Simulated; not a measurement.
# The cost of calculations on CH4ClSi

CH4ClSi has 7 atoms, and is taken here with a charge of +1 and with spin multiplicity 1. A run at the CCSD(T)/def2-TZVPP level (171 basis functions) took 7.0 s, on 2 threads of an AMD EPYC 9B45 (Zen 5).

Neighbour distances include: C–Cl 1.74 Å, Si–C 1.72 Å, Cl–H 1.31 Å, Si–H 1.47 Å. Single points, run with an electronic-structure code. Settings: def2-TZVPP (171 functions). Each run used 2 threads of an AMD EPYC 9B45 (Zen 5).
- PBE-D4: 0.60 s; energy −789.45621 hartree
- r²SCAN-D4: 1.2 s; energy −789.75996 hartree
- B3LYP-D4: 0.90 s; energy −789.88978 hartree
- PBE0-D4: 0.95 s; energy −789.52227 hartree, HOMO–LUMO gap 5.64 eV
- ωB97M-V: 2.4 s; energy −789.77170 hartree
- CCSD(T) (11 frozen orbitals): 7.0 s; energy −788.81757 hartree, correlation energy −0.53479 hartree

With matching settings and hardware, ωB97M-V took about 2.0 times as long as r²SCAN-D4, and CCSD(T) about 5.8 times. No ratio to r²SCAN-D4 is drawn for B3LYP-D4 or PBE0-D4, because of a very short run.

The CCSD(T) run was launched with `dft run in.yaml --threads 2 --pin off --events-out ev --progress --plain --max-ram 4352MiB`.

Each time is the wall time of a single run on a host shared with other jobs, which makes it rough. The program was a development build of December 2026, and later builds may differ in speed. Unless noted, its times include a search for a lower state from other starts. The results hold for the settings shown, and need not be converged.
